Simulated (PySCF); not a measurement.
# C4H4CaN2 at 3 levels of theory: results, times and hardware

C4H4CaN2 has 11 atoms, and is taken here with a charge of +2 and with spin multiplicity 1. A run at the HSE06/def2-TZVP level (246 basis functions) finished in 54 s in PySCF, on 1 thread of an Arm Neoverse N1.

Neighbour distances include: Ca–N 2.26 to 2.27 Å, N–N 1.33 Å, C–N 1.32 to 1.33 Å, C–C 1.38 to 1.41 Å. Single points, computed with PySCF 2.14.0 (with in-house routines). Settings: def2-TZVP (246 functions); density fitting. Hardware for each run: 1 thread of an Arm Neoverse N1.
- HSE06: 54 s; energy −941.02028 hartree, HOMO–LUMO gap 6.02 eV
- PBE0-D3(BJ): 25 s; energy −940.98621 hartree, HOMO–LUMO gap 6.80 eV
- ωB97X-D3(BJ): 28 s; energy −941.55993 hartree, HOMO–LUMO gap 10.93 eV

Each time is the wall time of a single run on a host shared with other jobs, which makes it rough. Results belong to these settings; their convergence is not shown here.
